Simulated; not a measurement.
# How long does CCSD(T) take for KNH3?

KNH3 (SMILES N.[K+]) has 5 atoms, and is taken here with a charge of +1 and with spin multiplicity 1. A run at the CCSD(T)/def2-TZVPPD level (124 basis functions) finished in 2.5 s, on 2 threads of an Arm Neoverse V2. Every run below took under ten seconds.

Neighbour distances: N–H 1.02 Å. No bond of normal length joins K and NH3, which come within 4.18 Å. Single points, run with an electronic-structure code. Settings: def2-TZVPPD (124 functions). Each run used 2 threads of an Arm Neoverse V2.
- PBE-D4: 0.90 s; energy −656.05822 hartree
- r²SCAN-D4: 1.9 s; energy −656.28057 hartree
- B3LYP-D4: 1.4 s; energy −656.36891 hartree
- PBE0-D4: 1.0 s; energy −656.11283 hartree, HOMO–LUMO gap 6.28 eV
- ωB97M-V: 4.3 s; energy −656.29316 hartree
- CCSD(T) (6 frozen orbitals): 2.5 s; energy −655.66415 hartree, correlation energy −0.42119 hartree

On like hardware and at like settings, ωB97M-V took about 2.3 times as long as r²SCAN-D4, and CCSD(T) about 1.4 times.

The CCSD(T) run was launched with `dft run in.yaml --threads 2 --pin off --events-out ev --progress --plain --max-ram 5222MiB`.

Times are wall-clock times, each measured once on a shared host, where other jobs can slow it. The program was a development build of December 2026, and later builds may differ in speed. Unless noted, its times include a search for a lower state from other starts. The results hold for the settings shown, and need not be converged.
